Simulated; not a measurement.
# Al14PO24 at 4 levels of theory: results, times and hardware

The system is a supercell of composition Al14PO24. A run at the HSE06 level (39 atoms, 1×1×1 shifted k mesh) finished in 72 s, on 8 threads of an Intel Xeon Platinum 8488C (Sapphire Rapids), building on an earlier run. Every run below took under five minutes.

Cell: 39 atoms, edges of 5.181, 10.361 and 10.361 Å, angles of 55.3°, 8.98 Å³ per atom. Single points with forces, run with an electronic-structure code. Settings: a 1×1×1 shifted k mesh; spin-polarised; total moment held. Hardware for each run: 8 threads of an Intel Xeon Platinum 8488C (Sapphire Rapids).

| Method | Basis | Gap (eV) | Largest force (eV/Å) | Net moment (μB) | Wall time | Notes |
| --- | --- | --- | --- | --- | --- | --- |
| LDA | PAW (an earlier set), 420 eV | 0.17 | 0.459 | 1.00 | 2.9 s |  |
| PBE | PAW (an earlier set), 550 eV | 0.19 | 0.011 | 1.00 | 4.3 s |  |
| r²SCAN | PAW (an earlier set), 500 eV | 0.27 | 0.354 | 1.00 | 5.7 s |  |
| HSE06 | PAW (an earlier set), 420 eV | 0.75 | 0.553 | 1.00 | 72 s | started from an earlier run; also populations, field gradients and analysis of states |

No ratio to PBE is drawn for r²SCAN or HSE06, since the runs differ in settings. From LDA to HSE06 the gap goes from 0.17 to 0.75 eV. At one k point in this cell, the results of HSE06 may be off.

The HSE06 run was launched with `dft run input.yaml --threads 8 --pin off --max-ram 18841MiB --backend cpu --events-out ev --progress --plain --runs-dir out`.

Each time is the wall time of a single run on a host shared with other jobs, which makes it rough. The times of the program are those of a development build of December 2026. With spin, its times can include a search for a lower state. Gaps lie between the cell's highest filled and lowest empty level on the k mesh. The 1×1×1 mesh is coarse, and a denser one would cost more. Results belong to these settings; their convergence is not shown here.
